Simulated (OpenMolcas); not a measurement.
CBr3Cl: results and run times by method

CBr3Cl (SMILES ClC(Br)(Br)Br) has 5 atoms, and is taken here as neutral and with spin multiplicity 3, which need not be its ground state. A run at the B3LYP/cc-pVDZ level (113 basis functions) needed 2.2 min in OpenMolcas, on 1 thread of an Arm Neoverse N1. Every run below took under ten minutes.

Neighbour distances: C–Br 1.94 Å, C–Cl 1.75 Å. Single points, run with OpenMolcas 26.06. Settings: cc-pVDZ (113 functions); unrestricted. Hardware for each run: 1 thread of an Arm Neoverse N1.

Method  Energy (hartree)  Dipole (D)  Wall time
BLYP    −8220.58469       0.55        9.4 min
PBE     −8219.14457       0.55        4.1 min
TPSS    −8220.28359       0.52        5.9 min
r²SCAN  −8220.43169       0.52        5.0 min
HF      −8214.27356       0.14        49 s
B3LYP   −8220.60377       0.50        2.2 min
BHLYP   −8220.43194       0.39        2.9 min
PBE0    −8219.42619       0.49        2.6 min

At the same numerical settings on the same kind of machine, r²SCAN took about 1.2 times as long as PBE, and PBE0 about 0.63 times. A ratio under one can come from fewer iterations or a quieter host.

The B3LYP run was launched with:
    pymolcas mol.input > mol.log

Times are wall-clock times, each measured once on a shared host, where other jobs can slow it. The results hold for the settings shown, and need not be converged.
